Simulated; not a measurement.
# Timings for TaHOCl2F2: LDA and B3LYP

TaHOCl2F2 has 7 atoms, and is taken here as neutral and with spin multiplicity 1. A geometry optimisation at the B3LYP/def2-SVP level (115 basis functions) took 98 s, on 2 threads of an AMD EPYC 7571.

Neighbour distances at the start: Ta–Cl 2.47 Å, Ta–F 1.93 Å, Ta–O 2.02 Å, O–H 1.01 Å. Geometry optimisation, computed with an electronic-structure code. Settings: def2-SVP (115 functions); core potential. B3LYP took 98 s on 2 threads of an AMD EPYC 7571. Result: energy −1252.79289 hartree, dipole 1.97 D.

Neighbour distances at the start: Ta–Cl 2.47 Å, Ta–F 1.93 Å, Ta–O 2.02 Å, O–H 1.01 Å. Geometry optimisation, computed with an electronic-structure code. Settings: def2-SVP (115 functions); core potential. LDA took 15 s on 4 threads of an Arm Neoverse V1. Result: energy −1247.87973 hartree, dipole 3.44 D.

The B3LYP run was launched with `dft run input.yaml --threads 2 --pin off --max-ram 3072MiB --backend cpu --events-out ev --progress --plain --runs-dir out`.

Times are wall-clock times, each measured once on a host shared with other jobs, which makes it rough. The times of the program are those of a development build of December 2026. Unless noted, its times include a search for a lower state from other starts. Results belong to these settings; their convergence is not shown here.
